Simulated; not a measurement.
# The cost of calculations on GeP3H5

GeP3H5 (SMILES P1[PH][GeH2][PH]1) has 9 atoms, and is taken here as neutral and with spin multiplicity 3, which need not be its ground state. A run at the PBE0/def2-TZVPD level (228 basis functions) took 71 s, on 2 threads of an AMD EPYC 7R43 (Zen 3). Every run below took under five minutes.

Neighbour distances: Ge–P 2.39 Å, P–P 2.32 Å, Ge–H 1.56 Å, P–H 1.44 Å. Single point, run with an electronic-structure code. Settings: def2-TZVPD (228 functions); unrestricted. PBE0 took 71 s on 2 threads of an AMD EPYC 7R43 (Zen 3). Result: energy −3103.34521 hartree.

Another geometry was used too. Neighbour distances: Ge–P 2.34 Å, P–P 2.20 to 2.21 Å, Ge–H 1.52 Å, P–H 1.39 Å. Single point, computed with an electronic-structure code. Settings: def2-SVP (111 functions); unrestricted; no search from other starts. r²SCAN-D4 took 9.9 s on 2 threads of an AMD EPYC 7R43 (Zen 3). Result: energy −3103.27481 hartree.

The PBE0/def2-TZVPD run was launched with `dft run input.yaml --threads 2 --pin off --max-ram 4350MiB --events-out events.jsonl --progress --plain --runs-dir runs`.

Each time is the wall time of a single run on a shared host, where other jobs can slow it. The program was a development build of December 2026, and later builds may differ in speed. Unless noted, its times include a search for a lower state from other starts. Results belong to these settings; their convergence is not shown here.
